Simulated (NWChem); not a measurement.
# The cost of calculations on CH7InN2

CH7InN2 (SMILES [CH3][In]([NH2])[NH2]) has 11 atoms, and is taken here as neutral and with spin multiplicity 1. A run at the PBE0/def2-SVP level (103 basis functions) took 25 s in NWChem, on 1 thread of an Intel Xeon 6975P-C (Granite Rapids). Every run below took under a minute.

Neighbour distances: In–N 2.02 to 2.03 Å, In–C 2.14 Å, N–H 1.01 Å, C–H 1.09 Å. Single points with forces, computed with NWChem 7.3.0. Settings: def2-SVP (103 functions); core potential. Hardware for each run: 1 thread of an Intel Xeon 6975P-C (Granite Rapids).

| Method | Energy (hartree) | HOMO–LUMO gap (eV) | Dipole (D) | Wall time |
| --- | --- | --- | --- | --- |
| SVWN5 | −340.22025 | – | 1.57 | 19 s |
| HF | −339.92622 | 12.18 | 2.03 | 20 s |
| PBE0 | −341.65595 | 6.09 | 1.69 | 25 s |

On like hardware and at like settings, PBE0 took about 1.3 times as long as SVWN5.

The PBE0 run was launched with `python run.py`.

Times are wall-clock times, each measured once on a host shared with other jobs, which makes it rough. Results belong to these settings; their convergence is not shown here.
